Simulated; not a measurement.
CH9AlOSi at 12 levels of theory: results, times and hardware

CH9AlOSi has 13 atoms, and is taken here as neutral and with spin multiplicity 1. A run at the CCSD(T)/def2-TZVPP level (272 basis functions) took 2.6 min, on 4 threads of an Intel Xeon at 2.5 GHz. Every run below took under five minutes.

Neighbour distances include: Al–Si 2.87 Å, Si–O 1.87 Å, Al–O 1.80 Å, Si–C 2.14 Å. The geometry comes from a search for a transition state. Single points, run with an electronic-structure code. Hardware for each run: 4 threads of an Intel Xeon at 2.5 GHz.

Method     Basis                       Energy (hartree)  Correlation energy (hartree)  HOMO–LUMO gap (eV)  Wall time  Notes
BLYP-D4    def2-TZVPP (272 functions)  −650.70102        –                             –                   4.9 s
PBE-D4     def2-TZVPP (272 functions)  −650.30277        –                             –                   4.4 s
B97M-V     def2-TZVPP (272 functions)  −650.59104        –                             –                   17 s
r²SCAN-D4  def2-TZVPP (272 functions)  −650.62200        –                             –                   9.5 s
HF         STO-3G (37 functions)       −641.05381        –                             –                   0.56 s
B3LYP-D4   def2-TZVPP (272 functions)  −650.80738        –                             –                   6.5 s
PBE0-D4    def2-TZVPP (272 functions)  −650.36962        –                             7.47                7.0 s
ωB97M-V    def2-TZVPP (272 functions)  −650.63240        –                             –                   14 s
B2PLYP     def2-TZVPP (272 functions)  −650.40222        –                             –                   11 s       12 frozen orbitals
MP2        def2-QZVPP (524 functions)  −649.62790        −0.72040                      –                   59 s       12 frozen orbitals
RPA@PBE    def2-TZVPP (272 functions)  −650.00975        −1.18252                      –                   8.5 s      12 frozen orbitals
CCSD(T)    def2-TZVPP (272 functions)  −649.63466        −0.74995                      –                   2.6 min    12 frozen orbitals

With matching settings and hardware, B2PLYP/def2-TZVPP took about 2.4 times as long as PBE-D4/def2-TZVPP, RPA@PBE/def2-TZVPP about 1.9 times and CCSD(T)/def2-TZVPP about 35 times. No ratio to PBE-D4/def2-TZVPP is drawn for MP2/def2-QZVPP, since the runs differ in settings.

The CCSD(T)/def2-TZVPP run was launched with:
    dft run in.yaml --threads 4 --pin off --events-out ev --progress --plain --max-ram 9574MiB

Times are wall-clock times, each measured once on a shared host, where other jobs can slow it. The program was a development build of December 2026, and later builds may differ in speed. Unless noted, its times include a search for a lower state from other starts. Results belong to these settings; their convergence is not shown here.
